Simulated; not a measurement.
The cost of calculations on BC127

The system is a supercell of composition BC127. A run at the HSE06 level (128 atoms, 1×1×1 shifted k mesh) finished in 50 s, on one NVIDIA H100 GPU and 4 threads of an AMD EPYC 7R13 (Zen 3). Every run below took under a minute.

Cell: 128 atoms, edges of 10.052 Å, angles of 60°, 5.61 Å³ per atom. Single points with forces, populations and analysis of states, run with an electronic-structure code. Settings: a 1×1×1 shifted k mesh; spin-polarised; symmetry off. Each one ran with one NVIDIA H100 GPU and 4 threads of an AMD EPYC 7R13 (Zen 3).

Method  Basis        Gap (eV)  Largest force (eV/Å)  Net moment (μB)  Wall time
r²SCAN  PAW, 500 eV  0.11      0.136                 0.99             11 s
HSE06   PAW, 420 eV  –         0.294                 –                50 s

No cost ratio is given, since the runs differ in settings. At one k point in this cell, the results of HSE06 may be off.

The HSE06 run was launched with:
    dft run in.yaml --threads 4 --pin off --max-ram 42750MiB --runs-dir r --events-out ev --progress --plain --backend cuda --devices 0, --max-vram 37GiB

Times are wall-clock times, each measured once on a shared host, where other jobs can slow it. Other jobs may have used the GPU too. The program was a development build of December 2026, and later builds may differ in speed. With spin, its times can include a search for a lower state. Gaps lie between the cell's highest filled and lowest empty level on the k mesh. The 1×1×1 mesh is coarse, and a denser one would cost more. Results belong to these settings; their convergence is not shown here.
